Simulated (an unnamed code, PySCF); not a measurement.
Timings for C5H3OP: r²SCAN, CCSD(T) and more

C5H3OP (SMILES P#Cc1ccco1) has 10 atoms, and is taken here as neutral and with spin multiplicity 1. A run at the CCSD(T)/def2-SVP level (117 basis functions) took 25 s in the unnamed code, on 2 threads of an Intel Xeon at 2.7 GHz.

Neighbour distances: C–P 1.57 Å, C–O 1.35 to 1.38 Å, C–C 1.38 to 1.42 Å, C–H 1.09 to 1.10 Å. Single points, run with the unnamed code. Each run used 2 threads of an Intel Xeon at 2.7 GHz.

Method   Basis                       Energy (hartree)  Correlation energy (hartree)  Wall time  Notes
MP2      def2-TZVPP (270 functions)  −607.86540        −1.15587                      20 s       11 frozen orbitals
CCSD(T)  def2-SVP (117 functions)    −607.31010        −1.01802                      25 s       11 frozen orbitals

No ratio is drawn from the two times, since the runs differ in settings.

Another geometry was used too. Neighbour distances: C–P 1.59 Å, C–O 1.34 to 1.37 Å, C–C 1.37 to 1.41 Å, C–H 1.07 to 1.17 Å. TDDFT calculation with polarisability and fields on a grid, computed with PySCF 2.14.0 (with in-house routines). Settings: def2-SVPD (171 functions); density fitting; B3LYP (5 singlets and 2 triplets). Result: lowest singlet excitation 3.11 eV, HOMO–LUMO gap 3.90 eV.

Another geometry was used too. Neighbour distances: C–P 1.56 Å, C–O 1.34 to 1.36 Å, C–C 1.36 to 1.41 Å, C–H 1.07 Å. Single point, run with the unnamed code. Settings: def2-SVP (117 functions); no search from other starts. r²SCAN-D4 took 2.4 s on 2 threads of an Intel Xeon at 2.7 GHz. Result: energy −608.36843 hartree.

The CCSD(T)/def2-SVP run was launched with:
    dft run input.yaml --threads 2 --pin off --max-ram 4350MiB --events-out events.jsonl --progress --plain --runs-dir runs

Each time is the wall time of a single run on a host shared with other jobs, which makes it rough. The times of the unnamed code are those of a development build of December 2026. Unless noted, its times include a search for a lower state from other starts. Results belong to these settings; their convergence is not shown here.
